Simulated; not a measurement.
# What HF and r²SCAN cost for GeSiH2ClF

GeSiH2ClF has 6 atoms, and is taken here with a charge of +1 and with spin multiplicity 2. A run at the r²SCAN-D4/def2-SVP level (92 basis functions) took 1.5 s, on 2 threads of an Intel Xeon 6975P-C (Granite Rapids).

Neighbour distances: Ge–Si 2.57 Å, Si–Cl 1.98 Å, Ge–H 1.63 Å, F–H 0.95 Å. No bond of normal length joins GeSiHCl and HF, which come within 2.48 Å. Single points, computed with an electronic-structure code. Settings: unrestricted. Hardware for each run: 2 threads of an Intel Xeon 6975P-C (Granite Rapids).
- r²SCAN-D4 (def2-SVP, 92 functions; no search from other starts): 1.5 s; energy −2926.75753 hartree
- HF (STO-3G, 43 functions): 0.38 s; energy −2890.89467 hartree

No cost ratio is given, since the runs differ in settings.

The r²SCAN-D4/def2-SVP run was launched with `dft run input.yaml --threads 2 --pin off --max-ram 4350MiB --events-out events.jsonl --progress --plain --runs-dir runs`.

Each time is the wall time of a single run on a host shared with other jobs, which makes it rough. The program was a development build of December 2026, and later builds may differ in speed. Unless noted, its times include a search for a lower state from other starts. The results hold for the settings shown, and need not be converged.
